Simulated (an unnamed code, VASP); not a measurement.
# Ba2SiO4: results and run times by method

The system is a periodic cell of composition Ba2SiO4. A relaxation of cell and atoms at the r²SCAN level (28 atoms, 4×4×4 k mesh) finished in 4.5 min in the unnamed code, on 8 threads of an Intel Xeon Platinum 8259CL (Cascade Lake).

Starting cell: 28 atoms, space group Pnma, edges of 7.559, 5.828 and 10.284 Å, angles of 90°, 16.18 Å³ per atom. Relaxations of cell and atoms, run with the unnamed code. Settings: a 4×4×4 k mesh; no spin polarisation. Each one ran with 8 threads of an Intel Xeon Platinum 8259CL (Cascade Lake).
- PBE (plane waves to 420 eV with PAW (an earlier set); also fields on a grid): 2.2 min; relaxed volume 16.41 Å³/atom, gap 4.76 eV
- PBEsol (plane waves to 420 eV with PAW (an earlier set); also fields on a grid): 2.8 min; relaxed volume 15.62 Å³/atom, gap 4.89 eV
- r²SCAN (plane waves to 500 eV with PAW (an earlier set)): 4.5 min; relaxed volume 15.99 Å³/atom, gap 5.40 eV

No ratio to PBE is drawn for r²SCAN, since the runs differ in settings.

The cell is the same as at the start above. Single points with forces and stress, run with VASP 6.6.1. Settings: no spin polarisation.
- PBE (plane waves to 520 eV with PAW (Ba_sv, O, Si); 3×4×2 mesh; also field gradients): gap 4.76 eV, pressure 3.0 GPa, largest force 0.483 eV/Å
- r²SCAN (plane waves to 520 eV with PAW (Ba_sv, O, Si); 3×4×2 mesh; also field gradients): gap 5.29 eV, pressure 0.2 GPa, largest force 0.020 eV/Å
- r²SCAN+rVV10 (plane waves to 660 eV with PAW (Ba_sv, O, Si); 4×4×2 mesh; also fields on a grid): gap 5.25 eV, pressure −1.0 GPa, largest force 0.056 eV/Å

From PBE to r²SCAN the gap goes from 4.76 to 5.29 eV.

The r²SCAN (unnamed code) run was launched with `dft run input.yaml --threads 8 --pin off --max-ram 22528MiB --backend cpu --events-out ev --progress --plain --runs-dir out`.

Each time is the wall time of a single run on a host shared with other jobs, which makes it rough. The unnamed code was a development build of December 2026, and later builds may differ in speed. Gaps are read on the k mesh, which can miss the band edges. The results hold for the settings shown, and need not be converged.
